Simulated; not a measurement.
How long does r²SCAN take for C2HMgN?

C2HMgN has 5 atoms, and is taken here as neutral and with spin multiplicity 1. A run at the r²SCAN-D4/def2-SVP level (65 basis functions) finished in 1.6 s, on 1 thread of an Arm Neoverse V2.

Neighbour distances: Mg–N 2.63 Å, Mg–C 2.04 Å, C–N 1.18 to 1.35 Å, C–H 1.12 Å. Single points, run with an electronic-structure code. Hardware for each run: 1 thread of an Arm Neoverse V2.

Method     Basis                    Energy (hartree)  Wall time  Notes
r²SCAN-D4  def2-SVP (65 functions)  −331.20085        1.6 s      no search from other starts
HF         STO-3G (25 functions)    −326.01239        0.10 s

No ratio is drawn from the two times, since the runs differ in settings.

The r²SCAN-D4/def2-SVP run was launched with:
    dft run input.yaml --threads 1 --pin off --max-ram 2610MiB --events-out events.jsonl --progress --plain --runs-dir runs

Times are wall-clock times, each measured once on a shared host, where other jobs can slow it. The times of the program are those of a development build of December 2026. Unless noted, its times include a search for a lower state from other starts. The results hold for the settings shown, and need not be converged.
